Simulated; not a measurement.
# Sr31TaO32: results and run times by method

The system is a supercell of composition Sr31TaO32. A run at the HSE06 level (64 atoms, 1×1×1 shifted k mesh) needed 37 s, on one NVIDIA GB200 GPU and 8 threads of an Arm Neoverse V2. Every run below took under a minute.

Cell: 64 atoms, edges of 10.245 Å, angles of 90°, 16.80 Å³ per atom. Single point with forces, populations and analysis of states, computed with an electronic-structure code. Settings: plane waves to 420 eV with PAW; a 1×1×1 shifted k mesh; spin-polarised; symmetry off; total moment held. HSE06 took 37 s on one NVIDIA GB200 GPU and 8 threads of an Arm Neoverse V2. Result: gap 0.29 eV, largest force 0.515 eV/Å, net moment 1.00 μB.

At one k point in this cell, the results of HSE06 may be off. The forces show that the atoms are well away from equilibrium.

Starting cell: 64 atoms, edges of 10.245 Å, angles of 90°, 16.80 Å³ per atom. Its atoms' positions may differ from those above. Relaxation of the atoms, run with an electronic-structure code. Further output: populations. Settings: plane waves to 420 eV with PAW; a 1×1×1 shifted k mesh; spin-polarised; symmetry off. PBEsol took 7.5 s on one NVIDIA GB200 GPU and 8 threads of an Arm Neoverse V2. Result: gap 0.26 eV, net moment 3.00 μB.

The HSE06 run was launched with `dft run in.yaml --threads 8 --pin off --max-ram 118750MiB --runs-dir r --events-out ev --progress --plain --backend cuda --devices 0, --max-vram 170GiB`.

Each time is the wall time of a single run on a shared host, where other jobs can slow it. Other jobs may have used the GPU too. The times of the program are those of a development build of December 2026. With spin, its times can include a search for a lower state. Gaps lie between the cell's highest filled and lowest empty level on the k mesh. Results belong to these settings; their convergence is not shown here.
